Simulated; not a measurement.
# What PBE and r²SCAN cost for Cu2Cd2O

The system is a crystal of composition Cu2Cd2O. A run at the r²SCAN level (10 atoms, 6×6×6 k mesh) finished in 43 s, on 1 thread of an Arm Neoverse V2. Every run below took under a minute.

Cell: 10 atoms, space group Fd-3m, edges of 6.212 Å, angles of 60°, 16.95 Å³ per atom. Single points with forces and stress, run with an electronic-structure code. Settings: no spin polarisation. Each one ran with 1 thread of an Arm Neoverse V2.

| Method | Basis | k mesh | Gap (eV) | Pressure (GPa) | Wall time |
| --- | --- | --- | --- | --- | --- |
| PBE | PAW, 420 eV | 4×4×4 | none | −0.2 | 10 s |
| r²SCAN | PAW, 500 eV | 6×6×6 | none | −3.1 | 43 s |

No ratio is drawn from the two times, since the runs differ in settings.

The r²SCAN run was launched with `dft run input.yaml --threads 1 --pin off --max-ram 2560MiB --backend cpu --events-out ev --progress --plain --runs-dir out`.

Times are wall-clock times, each measured once on a host shared with other jobs, which makes it rough. The times of the program are those of a development build of December 2026. Results belong to these settings; their convergence is not shown here.
